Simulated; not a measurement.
# What PBEsol and r²SCAN cost for ScBiO3

The system is a crystal of composition ScBiO3. A relaxation of cell and atoms at the r²SCAN+rVV10 level (10 atoms, 8×8×4 k mesh) needed 2.0 min, on 4 threads of an Arm Neoverse V1.

Starting cell: 10 atoms, space group Cmcm, edges of 5.611, 5.611 and 7.881 Å, angles of 90°, 90° and 148.3°, 13.05 Å³ per atom. Relaxation of cell and atoms, run with an electronic-structure code. Settings: plane waves to 500 eV with PAW; an 8×8×4 k mesh; no spin polarisation. r²SCAN+rVV10 took 2.0 min on 4 threads of an Arm Neoverse V1. Result: relaxed volume 13.07 Å³/atom, gap 1.61 eV.

Starting cell: 10 atoms, space group Cmcm, edges of 5.678, 5.678 and 7.831 Å, angles of 90°, 90° and 145.9°, 14.15 Å³ per atom. Relaxation of cell and atoms, computed with an electronic-structure code. Settings: plane waves to 420 eV with PAW; a 6×6×4 k mesh; no spin polarisation. PBEsol took 63 s on 4 threads of an Arm Neoverse V1. Result: relaxed volume 13.05 Å³/atom, gap 1.34 eV.

The r²SCAN+rVV10 run was launched with `dft run input.yaml --threads 4 --pin off --max-ram 4608MiB --backend cpu --events-out ev --progress --plain --runs-dir out`.

Each time is the wall time of a single run on a shared host, where other jobs can slow it. The program was a development build of December 2026, and later builds may differ in speed. Gaps are read on the k mesh, which can miss the band edges. The results hold for the settings shown, and need not be converged.
